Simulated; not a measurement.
# What PBE and CCSD(T) cost for C4Be

C4Be has 5 atoms, and is taken here as neutral and with spin multiplicity 1. A run at the CCSD(T)/def2-TZVPP level (143 basis functions) took 11 s, on 4 threads of an Arm Neoverse V1, building on an earlier run. Every run below took under a minute.

Neighbour distances: C–C 1.26 to 1.31 Å, Be–C 1.50 Å. Single points, computed with an electronic-structure code. Settings: no search from other starts; started from an earlier run. Hardware for each run: 4 threads of an Arm Neoverse V1.

| Method | Basis | Energy (hartree) | Correlation energy (hartree) | HOMO–LUMO gap (eV) | Dipole (D) | Wall time | Notes |
| --- | --- | --- | --- | --- | --- | --- | --- |
| PBE-D4 | def2-TZVP (143 functions) | −166.71689 | – | 0.12 | 10.84 | 1.4 s | also forces |
| r²SCAN-D4 | def2-TZVP (143 functions) | −166.83289 | – | 0.60 | – | 1.9 s |  |
| BHLYP-D4 | def2-TZVP (143 functions) | −166.83038 | – | 2.77 | – | 1.1 s |  |
| LC-ωPBE | def2-TZVP (143 functions) | −166.74160 | – | 5.73 | – | 1.1 s |  |
| PBE0-D4 | def2-TZVP (143 functions) | −166.71022 | – | 1.61 | – | 1.4 s |  |
| CCSD(T) | def2-TZVPP (143 functions) | −166.55150 | −0.68924 | – | – | 11 s | 4 frozen orbitals |

No ratio to PBE-D4/def2-TZVP is drawn for the higher levels, since the runs differ in settings.

The CCSD(T)/def2-TZVPP run was launched with `dft run in.yaml --threads 4 --pin off --events-out ev --progress --plain --max-ram 3916MiB`.

Times are wall-clock times, each measured once on a host shared with other jobs, which makes it rough. The times of the program are those of a development build of December 2026. Results belong to these settings; their convergence is not shown here.
